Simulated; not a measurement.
# Timings for C6H18GeOSi: PBE, B2PLYP and more

C6H18GeOSi has 27 atoms, and is taken here with a charge of −1 and with spin multiplicity 2. A run at the B2PLYP/def2-TZVP level (410 basis functions) took 1.9 min, on 4 threads of an Arm Neoverse V1, building on an earlier run.

Neighbour distances include: Ge–O 1.78 Å, Ge–C 1.94 to 1.95 Å, Si–O 1.66 Å, Si–C 1.87 to 1.88 Å. Single points, run with an electronic-structure code. Settings: def2-TZVP (410 functions); unrestricted; no search from other starts. Each run used 4 threads of an Arm Neoverse V1.

| Method | Energy (hartree) | Wall time | Notes |
| --- | --- | --- | --- |
| PBE-D4 | −2680.54013 | 21 s | started from an earlier run |
| PBE0-D4 | −2680.66359 | 71 s |  |
| B2PLYP | −2680.61620 | 1.9 min | 21 frozen orbitals; started from an earlier run |

No ratio to PBE-D4 is drawn for PBE0-D4 or B2PLYP, because of different settings or a start from an earlier run. The highest filled level lies above zero in at least one run, where the extra charge is then held only by the finite basis.

The B2PLYP run was launched with `dft run in.yaml --threads 4 --pin off --events-out ev --progress --plain --max-ram 6963MiB`.

Each time is the wall time of a single run on a shared host, where other jobs can slow it. The times of the program are those of a development build of December 2026. The results hold for the settings shown, and need not be converged.
